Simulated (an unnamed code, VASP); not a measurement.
# What r²SCAN cost for SiP4Te2

The system is a crystal of composition SiP4Te2. A relaxation of cell and atoms at the r²SCAN+rVV10 level (7 atoms, 6×6×6 k mesh) finished in 65 s in the unnamed code, on 4 threads of an Arm Neoverse V1.

Starting cell: 7 atoms, space group I-4, edges of 6.161 Å, angles of 127.7°, 127.7° and 77.1°, 20.29 Å³ per atom. Relaxation of cell and atoms, run with the unnamed code. Settings: plane waves to 500 eV with PAW; a 6×6×6 k mesh; no spin polarisation. r²SCAN+rVV10 took 65 s on 4 threads of an Arm Neoverse V1. Result: relaxed volume 20.68 Å³/atom, no gap.

Another cell: 7 atoms, space group I-4, edges of 6.159 Å, angles of 127.7°, 127.7° and 77.1°, 20.28 Å³ per atom. Single point with forces, stress and fields on a grid, run with VASP 6.6.1. Settings: plane waves to 500 eV with PAW (P, Si, Te); a 6×6×6 k mesh; no spin polarisation; PBEsol with 1 MPI rank on an Intel Xeon. Result: no gap, pressure 0.1 GPa, largest force 0.006 eV/Å.

The r²SCAN+rVV10 run was launched with `dft run input.yaml --threads 4 --pin off --max-ram 4608MiB --backend cpu --events-out ev --progress --plain --runs-dir out`.

Each time is the wall time of a single run on a host shared with other jobs, which makes it rough. The unnamed code was a development build of December 2026, and later builds may differ in speed. Results belong to these settings; their convergence is not shown here.
